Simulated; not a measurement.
# BSi2H3O at 2 levels of theory: results, times and hardware

BSi2H3O (SMILES BO[SiH]=[Si]) has 7 atoms, and is taken here as neutral and with spin multiplicity 1. A run at the r²SCAN-D4/def2-SVP level (79 basis functions) finished in 1.3 s, on 2 threads of an Arm Neoverse V1. Every run below took under ten seconds.

Neighbour distances include: Si–Si 2.18 Å, Si–O 1.66 Å, B–O 1.30 Å, Si–H 1.48 Å. Single points, computed with an electronic-structure code. Each one ran with 2 threads of an Arm Neoverse V1.

| Method | Basis | Energy (hartree) | Wall time | Notes |
| --- | --- | --- | --- | --- |
| r²SCAN-D4 | def2-SVP (79 functions) | −680.42575 | 1.3 s | no search from other starts |
| HF | STO-3G (31 functions) | −671.05669 | 0.12 s |  |

No ratio is drawn from the two times, since the runs differ in settings.

The r²SCAN-D4/def2-SVP run was launched with `dft run input.yaml --threads 2 --pin off --max-ram 4350MiB --events-out events.jsonl --progress --plain --runs-dir runs`.

Times are wall-clock times, each measured once on a shared host, where other jobs can slow it. The times of the program are those of a development build of December 2026. Unless noted, its times include a search for a lower state from other starts. Results belong to these settings; their convergence is not shown here.
